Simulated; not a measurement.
# What BLYP and CCSD(T) cost for B2H2Cl2F2

B2H2Cl2F2 (SMILES Cl[BH-]1[F+][BH-](Cl)[F+]1) has 8 atoms, and is taken here as neutral and with spin multiplicity 1. A run at the CCSD(T)/def2-TZVPP level (236 basis functions) needed 2.3 min, on 4 threads of an Arm Neoverse V2. Every run below took under five minutes.

Neighbour distances: B–Cl 1.76 Å, B–F 1.54 Å, B–H 1.18 Å. Single points, run with an electronic-structure code. Hardware for each run: 4 threads of an Arm Neoverse V2.

| Method | Basis | Energy (hartree) | Correlation energy (hartree) | HOMO–LUMO gap (eV) | Wall time | Notes |
| --- | --- | --- | --- | --- | --- | --- |
| BLYP-D4 | def2-TZVPP (236 functions) | −1171.24420 | – | 6.67 | 1.7 s |  |
| revPBE-D4 | def2-TZVPP (236 functions) | −1171.04020 | – | 6.74 | 1.8 s |  |
| B97M-V | def2-TZVPP (236 functions) | −1170.99510 | – | 7.51 | 8.0 s |  |
| r²SCAN-D4 | def2-TZVPP (236 functions) | −1171.11115 | – | 7.49 | 4.3 s | also forces |
| HSE06-D4 | def2-TZVPP (236 functions) | −1170.69567 | – | 8.33 | 3.0 s |  |
| PBE0-D4 | def2-TZVPP (236 functions) | −1170.72310 | – | 9.11 | 2.7 s |  |
| ωB97X-V | def2-TZVPP (236 functions) | −1171.07033 | – | 13.74 | 7.0 s |  |
| B2PLYP | def2-TZVPP (236 functions) | −1170.86961 | – | – | 4.6 s | 14 frozen orbitals |
| MP2 | def2-QZVPP (428 functions) | −1169.92979 | −1.19439 | – | 14 s | 14 frozen orbitals |
| RPA@PBE | def2-TZVPP (236 functions) | −1170.36009 | −1.73272 | – | 4.6 s | 14 frozen orbitals |
| CCSD(T) | def2-TZVPP (236 functions) | −1169.87825 | −1.17893 | – | 2.3 min | 14 frozen orbitals |

On like hardware and at like settings, B2PLYP/def2-TZVPP took about 2.7 times as long as BLYP-D4/def2-TZVPP, RPA@PBE/def2-TZVPP about 2.7 times and CCSD(T)/def2-TZVPP about 82 times. No ratio to BLYP-D4/def2-TZVPP is drawn for r²SCAN-D4/def2-TZVPP or MP2/def2-QZVPP, since the runs differ in settings.

The CCSD(T)/def2-TZVPP run was launched with `dft run in.yaml --threads 4 --pin off --events-out ev --progress --plain --max-ram 10444MiB`.

Each time is the wall time of a single run on a shared host, where other jobs can slow it. The times of the program are those of a development build of December 2026. Unless noted, its times include a search for a lower state from other starts. The results hold for the settings shown, and need not be converged.
